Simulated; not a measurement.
# The cost of calculations on Zr5Al3

The system is a crystal of composition Zr5Al3. A run at the r²SCAN level (16 atoms, 5×5×6 k mesh) took 55 s, on 1 thread of an Intel Xeon 6975P-C (Granite Rapids). Every run below took under a minute.

Cell: 16 atoms, space group P6_3/mcm, edges of 8.345, 8.345 and 5.542 Å, angles of 90°, 90° and 120°, 20.89 Å³ per atom. Single points with forces and stress, run with an electronic-structure code. Settings: no spin polarisation.

| Method | Basis | k mesh | Gap (eV) | Pressure (GPa) | Largest force (eV/Å) | Wall time | Hardware | Notes |
| --- | --- | --- | --- | --- | --- | --- | --- | --- |
| PBE | PAW, 420 eV | 3×3×4 | none | −0.3 | 0.012 | 18 s | 1 thread, Arm Neoverse V2 |  |
| r²SCAN | PAW, 500 eV | 5×5×6 | none | −0.5 | 0.042 | 55 s | 1 thread, Intel Xeon 6975P-C (Granite Rapids) | also populations and field gradients |

No cost ratio is given, since the runs differ in hardware and settings.

The r²SCAN run was launched with `dft run input.yaml --threads 1 --pin off --max-ram 2560MiB --backend cpu --events-out ev --progress --plain --runs-dir out`.

Times are wall-clock times, each measured once on a host shared with other jobs, which makes it rough. The program was a development build of December 2026, and later builds may differ in speed. The results hold for the settings shown, and need not be converged.
